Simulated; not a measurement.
# Al2H2Cl4 at 2 levels of theory: results, times and hardware

Al2H2Cl4 (SMILES [Cl][AlH2-][Cl+][Al-]([Cl])=[Cl+]) has 8 atoms, and is taken here as neutral and with spin multiplicity 1. A run at the r²SCAN-D4/def2-SVP level (118 basis functions) finished in 2.6 s, on 2 threads of an Arm Neoverse V2. Every run below took under ten seconds.

Neighbour distances: Al–Cl 2.01 to 2.23 Å, Al–H 1.56 Å. Single points, run with an electronic-structure code. Hardware for each run: 2 threads of an Arm Neoverse V2.
- r²SCAN-D4 (def2-SVP, 118 functions; no search from other starts): 2.6 s; energy −2326.21105 hartree, HOMO–LUMO gap 4.07 eV
- HF (STO-3G, 56 functions): 0.24 s; energy −2297.85721 hartree

No cost ratio is given, since the runs differ in settings.

The r²SCAN-D4/def2-SVP run was launched with `dft run input.yaml --threads 2 --pin off --max-ram 5220MiB --events-out events.jsonl --progress --plain --runs-dir runs`.

Each time is the wall time of a single run on a host shared with other jobs, which makes it rough. The program was a development build of December 2026, and later builds may differ in speed. Unless noted, its times include a search for a lower state from other starts. The results hold for the settings shown, and need not be converged.
